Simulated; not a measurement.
C2H6Be2F2 at 3 levels of theory: results, times and hardware

C2H6Be2F2 has 12 atoms, and is taken here as neutral and with spin multiplicity 3, which need not be its ground state. A run at the PBE0-D4/def2-TZVP level (198 basis functions) took 12 s, on 4 threads of an Arm Neoverse V1. Every run below took under a minute.

Neighbour distances: Be–F 1.60 Å, Be–C 1.68 Å, Be–Be 2.29 Å, C–H 1.10 to 1.11 Å. Single points, computed with an electronic-structure code. Settings: def2-TZVP (198 functions); unrestricted; no search from other starts. Each run used 4 threads of an Arm Neoverse V1.

Method     Energy (hartree)  Wall time  Notes
PBE-D4     −308.73169        6.5 s      started from an earlier run
r²SCAN-D4  −308.93853        9.5 s      started from an earlier run
PBE0-D4    −308.73839        12 s

No ratio to PBE-D4 is drawn for r²SCAN-D4 or PBE0-D4, because of different settings or a start from an earlier run.

The PBE0-D4 run was launched with:
    dft run in.yaml --threads 4 --pin off --events-out ev --progress --plain --max-ram 3916MiB

Times are wall-clock times, each measured once on a host shared with other jobs, which makes it rough. The program was a development build of December 2026, and later builds may differ in speed. Results belong to these settings; their convergence is not shown here.
